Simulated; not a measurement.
# Timings for C10H8N2: B97 and PBE0-DH

C10H8N2 has 20 atoms, and is taken here with a charge of +1 and with spin multiplicity 2. A run at the PBE0-DH/def2-TZVPD level (516 basis functions) needed 61 s, on one NVIDIA H100 GPU and 4 threads of an AMD EPYC 7R13 (Zen 3). Every run below took under five minutes.

Neighbour distances: C–N 1.33 Å, C–C 1.39 to 1.47 Å, C–H 1.08 to 1.09 Å. Single points with forces, run with an electronic-structure code. Settings: unrestricted.

| Method | Basis | Energy (hartree) | Wall time | Hardware | Notes |
| --- | --- | --- | --- | --- | --- |
| B97 | def2-mTZVP (252 functions) | −495.01611 | 1.7 min | 4 threads, AMD EPYC 7R13 (Zen 3) |  |
| PBE0-DH | def2-TZVPD (516 functions) | −494.62184 | 61 s | 1 × NVIDIA H100 + 4 threads, AMD EPYC 7R13 (Zen 3) | 12 frozen orbitals; density fitting |

No ratio is drawn from the two times, since the runs differ in hardware and settings.

The PBE0-DH/def2-TZVPD run was launched with `dft run in.yaml --threads 4 --pin off --events-out ev --progress --plain --max-ram 66560MiB --backend cuda --devices 0, --max-vram 37GiB`.

Times are wall-clock times, each measured once on a host shared with other jobs, which makes it rough. Other jobs may have used the GPU too. The program was a development build of December 2026, and later builds may differ in speed. Unless noted, its times include a search for a lower state from other starts. Results belong to these settings; their convergence is not shown here.
